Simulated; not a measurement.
# LiAlHCl at 6 levels of theory: results, times and hardware

LiAlHCl has 4 atoms, and is taken here as neutral and with spin multiplicity 1. A run at the CCSD(T)/def2-TZVPP level (117 basis functions) needed 3.5 s, on 2 threads of an Arm Neoverse V2.

Neighbour distances: Li–Al 2.92 Å, Cl–H 1.29 Å. No bond of normal length joins LiAl and HCl, which come within 2.92 Å. Single points, run with an electronic-structure code. Settings: def2-TZVPP (117 functions). Each run used 2 threads of an Arm Neoverse V2.

| Method | Energy (hartree) | Correlation energy (hartree) | HOMO–LUMO gap (eV) | Wall time | Notes |
| --- | --- | --- | --- | --- | --- |
| PBE-D4 | −710.36226 | – | – | 1.3 s |  |
| r²SCAN-D4 | −710.63199 | – | – | 5.5 s |  |
| B3LYP-D4 | −710.75748 | – | – | 0.95 s |  |
| PBE0-D4 | −710.42124 | – | 2.01 | 0.95 s |  |
| ωB97M-V | −710.65339 | – | – | 3.9 s |  |
| CCSD(T) | −709.76252 | −0.35912 | – | 3.5 s | 10 frozen orbitals |

On like hardware and at like settings, r²SCAN-D4 took about 4.2 times as long as PBE-D4, ωB97M-V about 3.0 times and CCSD(T) about 2.7 times. No ratio to PBE-D4 is drawn for B3LYP-D4 or PBE0-D4, because of a very short run.

The CCSD(T) run was launched with `dft run in.yaml --threads 2 --pin off --events-out ev --progress --plain --max-ram 4352MiB`.

Times are wall-clock times, each measured once on a host shared with other jobs, which makes it rough. The program was a development build of December 2026, and later builds may differ in speed. Unless noted, its times include a search for a lower state from other starts. Results belong to these settings; their convergence is not shown here.
